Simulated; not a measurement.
# The cost of calculations on GeH2O

GeH2O has 4 atoms, and is taken here as neutral and with spin multiplicity 1. A run at the CCSD(T)/def2-TZVPP level (107 basis functions) finished in 2.6 s, on 2 threads of an Arm Neoverse V1. Every run below took under ten seconds.

Neighbour distances: Ge–O 1.62 Å, H–H 0.75 Å. No bond of normal length joins H2 and GeO, which come within 2.49 Å. Single points, computed with an electronic-structure code. Hardware for each run: 2 threads of an Arm Neoverse V1.

| Method | Basis | Energy (hartree) | Correlation energy (hartree) | HOMO–LUMO gap (eV) | Wall time | Notes |
| --- | --- | --- | --- | --- | --- | --- |
| LDA | def2-TZVPP (107 functions) | −2149.71957 | – | – | 0.40 s |  |
| PBE-D4 | def2-TZVPP (107 functions) | −2153.04939 | – | – | 0.65 s |  |
| B97M-V | def2-TZVPP (107 functions) | −2153.02003 | – | – | 3.1 s |  |
| r²SCAN-D4 | def2-TZVPP (107 functions) | −2153.38833 | – | – | 1.4 s |  |
| HF | STO-3G (25 functions) | −2126.66416 | – | – | 0.10 s |  |
| B3LYP-D4 | def2-TZVPP (107 functions) | −2153.49409 | – | – | 0.85 s |  |
| PBE0-D4 | def2-TZVPP (107 functions) | −2153.08740 | – | 6.47 | 0.80 s |  |
| ωB97M-V | def2-TZVPP (107 functions) | −2153.29582 | – | – | 2.8 s |  |
| B2PLYP | def2-TZVPP (107 functions) | −2153.03010 | – | – | 1.4 s | 10 frozen orbitals |
| MP2 | def2-QZVPP (206 functions) | −2152.22617 | −0.79344 | – | 3.5 s | 10 frozen orbitals |
| RPA@PBE | def2-TZVPP (107 functions) | −2152.11786 | −0.77352 | – | 1.4 s | 10 frozen orbitals |
| CCSD(T) | def2-TZVPP (107 functions) | −2151.91322 | −0.52723 | – | 2.6 s | 10 frozen orbitals |

With matching settings and hardware, B2PLYP/def2-TZVPP took about 0.47 times as long as B97M-V/def2-TZVPP, RPA@PBE/def2-TZVPP about 0.43 times and CCSD(T)/def2-TZVPP about 0.84 times. A ratio under one can come from fewer iterations or a quieter host. No ratio to B97M-V/def2-TZVPP is drawn for B3LYP-D4/def2-TZVPP, PBE0-D4/def2-TZVPP or MP2/def2-QZVPP, because of different settings or a very short run.

The CCSD(T)/def2-TZVPP run was launched with `dft run in.yaml --threads 2 --pin off --events-out ev --progress --plain --max-ram 4352MiB`.

Each time is the wall time of a single run on a host shared with other jobs, which makes it rough. The program was a development build of December 2026, and later builds may differ in speed. Unless noted, its times include a search for a lower state from other starts. Results belong to these settings; their convergence is not shown here.
